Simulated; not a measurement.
# The cost of calculations on CHBBrCl

CHBBrCl (SMILES ClB=CBr) has 5 atoms, and is taken here as neutral and with spin multiplicity 3, which need not be its ground state. A run at the PBE0/def2-TZVPD level (186 basis functions) took 17 s, on 1 thread of an Arm Neoverse V1.

Neighbour distances: C–Br 1.90 Å, B–Cl 1.68 Å, B–C 1.39 Å, C–H 1.09 Å. Single point, run with an electronic-structure code. Settings: def2-TZVPD (186 functions); unrestricted. PBE0 took 17 s on 1 thread of an Arm Neoverse V1. Result: energy −3097.31674 hartree.

Another geometry was used too. Neighbour distances: C–Br 1.93 Å, B–Cl 1.63 Å, B–C 1.39 Å, C–H 1.08 Å. Single point, computed with an electronic-structure code. Settings: def2-SVP (83 functions); unrestricted; no search from other starts. r²SCAN-D4 took 4.2 s on 1 thread of an Arm Neoverse V1. Result: energy −3097.23497 hartree.

The PBE0/def2-TZVPD run was launched with `dft run input.yaml --threads 1 --pin off --max-ram 2610MiB --events-out events.jsonl --progress --plain --runs-dir runs`.

Times are wall-clock times, each measured once on a host shared with other jobs, which makes it rough. The times of the program are those of a development build of December 2026. Unless noted, its times include a search for a lower state from other starts. The results hold for the settings shown, and need not be converged.
